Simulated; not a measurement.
# CH6BSi: results and run times by method

CH6BSi has 9 atoms, and is taken here with a charge of +1 and with spin multiplicity 1. A run at the CCSD(T)/def2-TZVPP level (188 basis functions) finished in 27 s, on 2 threads of an Arm Neoverse V2. Every run below took under a minute.

Neighbour distances: B–Si 1.84 Å, B–C 1.77 Å, C–H 1.09 to 1.21 Å, B–H 1.26 to 1.35 Å. Single points, computed with an electronic-structure code. Settings: def2-TZVPP (188 functions). Each one ran with 2 threads of an Arm Neoverse V2.
- PBE-D4: 1.8 s; energy −355.44493 hartree
- r²SCAN-D4: 3.2 s; energy −355.61528 hartree
- B3LYP-D4: 2.4 s; energy −355.72576 hartree
- PBE0-D4: 2.5 s; energy −355.48212 hartree, HOMO–LUMO gap 4.82 eV
- ωB97M-V: 8.0 s; energy −355.61988 hartree
- CCSD(T) (7 frozen orbitals): 27 s; energy −355.07446 hartree, correlation energy −0.46905 hartree

With matching settings and hardware, r²SCAN-D4 took about 1.8 times as long as PBE-D4, ωB97M-V about 4.5 times and CCSD(T) about 15 times.

The CCSD(T) run was launched with `dft run in.yaml --threads 2 --pin off --events-out ev --progress --plain --max-ram 4352MiB`.

Each time is the wall time of a single run on a shared host, where other jobs can slow it. The program was a development build of December 2026, and later builds may differ in speed. Unless noted, its times include a search for a lower state from other starts. The results hold for the settings shown, and need not be converged.
